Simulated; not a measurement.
LiGe32Si32: results and run times by method

The system is a supercell of composition LiGe32Si32 with a charge of +1 per cell. A run at the HSE06 level (65 atoms, 1×1×1 shifted k mesh) took 23 s, on one NVIDIA GB200 GPU and 8 threads of an Arm Neoverse V2.

Cell: 65 atoms, edges of 11.079 Å, angles of 90°, 20.92 Å³ per atom. Single point with forces, populations and analysis of states, computed with an electronic-structure code. Settings: plane waves to 420 eV with PAW; a 1×1×1 shifted k mesh; no spin polarisation; symmetry off. HSE06 took 23 s on one NVIDIA GB200 GPU and 8 threads of an Arm Neoverse V2. Result: gap 1.81 eV, largest force 0.043 eV/Å.

Starting cell: 65 atoms, edges of 11.079 Å, angles of 90°, 20.92 Å³ per atom. Its atoms' positions may differ from those above. Relaxation of the atoms, run with an electronic-structure code. Further output: populations. Settings: plane waves to 420 eV with PAW; a 1×1×1 shifted k mesh; no spin polarisation; symmetry off. PBEsol took 3.5 s on one NVIDIA GB200 GPU and 8 threads of an Arm Neoverse V2. Result: gap 1.11 eV.

The HSE06 run was launched with:
    dft run in.yaml --threads 8 --pin off --max-ram 118750MiB --runs-dir r --events-out ev --progress --plain --backend cuda --devices 0, --max-vram 170GiB

Each time is the wall time of a single run on a shared host, where other jobs can slow it. Other jobs may have used the GPU too. The times of the program are those of a development build of December 2026. Gaps lie between the cell's highest filled and lowest empty level on the k mesh. The results hold for the settings shown, and need not be converged.
